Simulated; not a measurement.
# Au4O3: results and run times by method

Au4O3 has 7 atoms, and is taken here with a charge of −1 and with spin multiplicity 2. A run at the RPA@PBE/def2-TZVPD level (292 basis functions) needed 54 s, on 4 threads of an Arm Neoverse V1, building on an earlier run. Every run below took under five minutes.

Neighbour distances: Au–Au 2.85 to 2.87 Å, Au–O 1.97 to 2.17 Å. Single points, run with an electronic-structure code. Settings: def2-TZVPD (292 functions); unrestricted; no search from other starts; core potential; started from an earlier run. Each run used 4 threads of an Arm Neoverse V1.

| Method | Energy (hartree) | Correlation energy (hartree) | Wall time | Notes |
| --- | --- | --- | --- | --- |
| BLYP-D4 | −768.71693 | – | 27 s |  |
| revPBE-D4 | −769.06121 | – | 21 s |  |
| r²SCAN-D4 | −768.89267 | – | 48 s |  |
| B3LYP-D4 | −768.94039 | – | 2.4 min |  |
| PBE0-D4 | −768.46509 | – | 2.4 min |  |
| MP2 | −766.27855 | −2.54524 | 68 s | 3 frozen orbitals |
| RPA@PBE | −767.00269 | −3.50572 | 54 s | 3 frozen orbitals |

No ratio to BLYP-D4 is drawn for the higher levels, because of a start from an earlier run. ⟨S²⟩ of the unrestricted determinant reaches 1.14, against 0.75 for a pure spin state.

The RPA@PBE run was launched with `dft run in.yaml --threads 4 --pin off --events-out ev --progress --plain --max-ram 4787MiB`.

Each time is the wall time of a single run on a host shared with other jobs, which makes it rough. The program was a development build of December 2026, and later builds may differ in speed. The results hold for the settings shown, and need not be converged.
